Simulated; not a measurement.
The cost of calculations on C2H5BClF

C2H5BClF (SMILES CB(Cl)CF) has 10 atoms, and is taken here as neutral and with spin multiplicity 1. A run at the CCSD(T)/def2-TZVPP level (236 basis functions) finished in 86 s, on 4 threads of an Intel Xeon Platinum 8488C (Sapphire Rapids). Every run below took under five minutes.

Neighbour distances: B–Cl 1.76 Å, C–F 1.39 Å, B–C 1.55 to 1.57 Å, C–H 1.09 to 1.10 Å. Single points, run with an electronic-structure code. Each run used 4 threads of an Intel Xeon Platinum 8488C (Sapphire Rapids).

Method     Basis                       Energy (hartree)  Correlation energy (hartree)  HOMO–LUMO gap (eV)  Dipole (D)  Wall time  Notes
LDA        def2-TZVPP (236 functions)  −661.10084        –                             4.89                –           0.85 s
BLYP-D4    def2-TZVPP (236 functions)  −664.20170        –                             5.06                –           1.4 s
B97M-V     def2-TZVPP (236 functions)  −664.11775        –                             5.87                –           5.5 s
r²SCAN-D4  def2-TZVPP (236 functions)  −664.12088        –                             5.67                0.35        2.8 s      also forces
HSE06-D4   def2-TZVPP (236 functions)  −663.86396        –                             6.66                –           2.5 s
PBE0-D4    def2-TZVPP (236 functions)  −663.88289        –                             7.45                –           2.1 s
ωB97X-V    def2-TZVPP (236 functions)  −664.12861        –                             12.16               –           4.8 s
PBE-QIDH   def2-TZVPP (236 functions)  −663.76678        –                             –                   –           5.5 s      9 frozen orbitals
MP2        def2-QZVPP (448 functions)  −663.38704        −0.95220                      –                   –           15 s       9 frozen orbitals
RPA@PBE    def2-TZVPP (236 functions)  −663.79592        −1.43604                      –                   –           3.8 s      9 frozen orbitals
CCSD(T)    def2-TZVPP (236 functions)  −663.37391        −0.96067                      –                   –           86 s       9 frozen orbitals

On like hardware and at like settings, PBE-QIDH/def2-TZVPP took about 3.8 times as long as BLYP-D4/def2-TZVPP, RPA@PBE/def2-TZVPP about 2.6 times and CCSD(T)/def2-TZVPP about 59 times. No ratio to BLYP-D4/def2-TZVPP is drawn for r²SCAN-D4/def2-TZVPP or MP2/def2-QZVPP, since the runs differ in settings.

Each time is the wall time of a single run on a shared host, where other jobs can slow it. The times of the program are those of a development build of December 2026. Unless noted, its times include a search for a lower state from other starts. The results hold for the settings shown, and need not be converged.
